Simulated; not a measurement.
# ScSi: results and run times by method

ScSi has 2 atoms, and is taken here as neutral and with spin multiplicity 4, which need not be its ground state. A run at the CCSDT(Q)/def2-TZVPP level (106 basis functions) took 39 s, on one NVIDIA H100 GPU and 2 threads of an AMD EPYC 7R13 (Zen 3).

Neighbour distances: Sc–Si 2.49 Å. Single points, run with an electronic-structure code. Settings: def2-TZVPP (106 functions).

| Method | Energy (hartree) | Correlation energy (hartree) | Wall time | Hardware | Notes |
| --- | --- | --- | --- | --- | --- |
| PBE | −1049.69935 | – | 17 s | 1 × NVIDIA H100 + 2 threads, AMD EPYC 7R13 (Zen 3) | unrestricted |
| r²SCAN | −1049.99512 | – | 19 s | 1 × NVIDIA H100 + 2 threads, AMD EPYC 7R13 (Zen 3) | unrestricted |
| HF | −1048.61626 | – | 48 s | 1 thread, AMD EPYC 7R13 (Zen 3) | unrestricted |
| B3LYP | −1050.09577 | – | 5.5 s | 1 × NVIDIA H100 + 2 threads, AMD EPYC 7R13 (Zen 3) | unrestricted |
| PBE0 | −1049.74830 | – | 7.0 s | 1 × NVIDIA H100 + 2 threads, AMD EPYC 7R13 (Zen 3) | unrestricted |
| ωB97M-V | −1049.98897 | – | 11 s | 1 × NVIDIA H100 + 2 threads, AMD EPYC 7R13 (Zen 3) | unrestricted |
| B2PLYP | −1049.70069 | – | 24 s | 1 × NVIDIA H100 + 2 threads, AMD EPYC 7R13 (Zen 3) | 14 frozen orbitals; unrestricted |
| RPA@PBE | −1048.85569 | −0.31518 | 15 s | 1 × NVIDIA H100 + 2 threads, AMD EPYC 7R13 (Zen 3) | 14 frozen orbitals; unrestricted |
| CCSD(T) | −1048.75691 | −0.16970 | 32 s | 1 × NVIDIA H100 + 2 threads, AMD EPYC 7R13 (Zen 3) | 14 frozen orbitals; restricted open-shell |
| CCSDT(Q) | −1048.76139 | −0.17418 | 39 s | 1 × NVIDIA H100 + 2 threads, AMD EPYC 7R13 (Zen 3) | 14 frozen orbitals; restricted open-shell |

No ratio to PBE is drawn for the higher levels, because of different settings or searches for a lower state. ⟨S²⟩ of the unrestricted determinant reaches 4.63, against 3.75 for a pure spin state. CCSDT(Q) lies 4.48 millihartree below CCSD(T). The T1 diagnostic reaches 0.078, so coupled cluster is less dependable here than usual.

The CCSDT(Q) run was launched with `dft run in.yaml --threads 2 --pin off --events-out ev --progress --plain --max-ram 16896MiB --backend cuda --devices 0, --max-vram 18GiB`.

Each time is the wall time of a single run on a shared host, where other jobs can slow it. Other jobs may have used the GPU too. The times of the program are those of a development build of December 2026. Unless noted, its times include a search for a lower state from other starts. Results belong to these settings; their convergence is not shown here.
